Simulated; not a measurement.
# What BLYP and CCSD(T) cost for CH8BNSi

CH8BNSi (SMILES CB(N)[SiH3]) has 12 atoms, and is taken here as neutral and with spin multiplicity 1. A run at the CCSD(T)/def2-TZVPP level (247 basis functions) needed 12 min, on 2 threads of an Arm Neoverse V1.

Neighbour distances include: B–Si 2.03 Å, B–N 1.39 Å, B–C 1.57 Å, Si–H 1.49 Å. Single points, run with an electronic-structure code. Hardware for each run: 2 threads of an Arm Neoverse V1.

| Method | Basis | Energy (hartree) | Correlation energy (hartree) | HOMO–LUMO gap (eV) | Dipole (D) | Wall time | Notes |
| --- | --- | --- | --- | --- | --- | --- | --- |
| BLYP-D4 | def2-TZVPP (247 functions) | −412.06051 | – | 5.43 | – | 4.0 s |  |
| revPBE-D4 | def2-TZVPP (247 functions) | −412.03700 | – | 5.41 | – | 4.0 s |  |
| B97M-V | def2-TZVPP (247 functions) | −412.04292 | – | 5.91 | – | 17 s |  |
| r²SCAN-D4 | def2-TZVPP (247 functions) | −412.01014 | – | 5.87 | 2.35 | 9.0 s | also forces |
| HSE06-D4 | def2-TZVPP (247 functions) | −411.82751 | – | 6.73 | – | 5.5 s |  |
| LC-ωPBE | def2-TZVPP (247 functions) | −411.94519 | – | 12.46 | – | 4.6 s |  |
| PBE0-D4 | def2-TZVPP (247 functions) | −411.84254 | – | 7.51 | – | 5.0 s |  |
| B2PLYP | def2-TZVPP (247 functions) | −411.87683 | – | – | – | 9.5 s | 8 frozen orbitals |
| MP2 | def2-QZVPP (481 functions) | −411.37472 | −0.66677 | – | – | 39 s | 8 frozen orbitals |
| RPA@PBE | def2-TZVPP (247 functions) | −411.74963 | −1.10187 | – | – | 9.5 s | 8 frozen orbitals |
| CCSD(T) | def2-TZVPP (247 functions) | −411.39632 | −0.70318 | – | – | 12 min | 8 frozen orbitals |

On like hardware and at like settings, B2PLYP/def2-TZVPP took about 2.4 times as long as BLYP-D4/def2-TZVPP, RPA@PBE/def2-TZVPP about 2.4 times and CCSD(T)/def2-TZVPP about 180 times. No ratio to BLYP-D4/def2-TZVPP is drawn for r²SCAN-D4/def2-TZVPP or MP2/def2-QZVPP, since the runs differ in settings.

The CCSD(T)/def2-TZVPP run was launched with `dft run in.yaml --threads 2 --pin off --events-out ev --progress --plain --max-ram 4352MiB`.

Each time is the wall time of a single run on a host shared with other jobs, which makes it rough. The times of the program are those of a development build of December 2026. Unless noted, its times include a search for a lower state from other starts. Results belong to these settings; their convergence is not shown here.
